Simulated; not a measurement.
C2H2F2Ge at 8 levels of theory: results, times and hardware

C2H2F2Ge (SMILES F[C]1=[C](F)[GeH2]1) has 7 atoms, and is taken here as neutral and with spin multiplicity 1. A run at the CCSD(T)/def2-TZVPP level (200 basis functions) needed 94 s, on 4 threads of an Arm Neoverse V1. Every run below took under five minutes.

Neighbour distances: Ge–C 1.92 Å, C–F 1.32 Å, C–C 1.32 Å, Ge–H 1.54 Å. Single points, computed with an electronic-structure code. Each run used 4 threads of an Arm Neoverse V1.

Method     Basis                       Energy (hartree)  Correlation energy (hartree)  HOMO–LUMO gap (eV)  Dipole (D)  Wall time  Notes
PBE-D4     def2-TZVPP (200 functions)  −2353.51911       –                             4.94                1.73        1.9 s      also forces
r²SCAN-D4  def2-TZVPP (200 functions)  −2353.97314       –                             5.36                1.86        3.9 s      also forces
PBE0-D4    def2-TZVPP (200 functions)  −2353.56781       –                             7.03                –           2.2 s
ωB97M-V    def2-TZVPP (200 functions)  −2353.91355       –                             11.10               2.17        8.5 s      also forces
ωB97X-V    def2-TZVPP (200 functions)  −2353.82301       –                             11.38               –           6.0 s
B2PLYP     def2-TZVPP (200 functions)  −2353.56376       –                             –                   –           3.9 s      13 frozen orbitals
MP2        def2-QZVPP (377 functions)  −2352.57093       −1.38319                      –                   –           14 s       13 frozen orbitals
CCSD(T)    def2-TZVPP (200 functions)  −2352.23851       −1.10481                      –                   –           94 s       13 frozen orbitals

With matching settings and hardware, r²SCAN-D4/def2-TZVPP took about 2.1 times as long as PBE-D4/def2-TZVPP, and ωB97M-V/def2-TZVPP about 4.6 times. No ratio to PBE-D4/def2-TZVPP is drawn for the other higher levels, since the runs differ in settings.

The CCSD(T)/def2-TZVPP run was launched with:
    dft run in.yaml --threads 4 --pin off --events-out ev --progress --plain --max-ram 10444MiB

Times are wall-clock times, each measured once on a host shared with other jobs, which makes it rough. The program was a development build of December 2026, and later builds may differ in speed. Unless noted, its times include a search for a lower state from other starts. The results hold for the settings shown, and need not be converged.
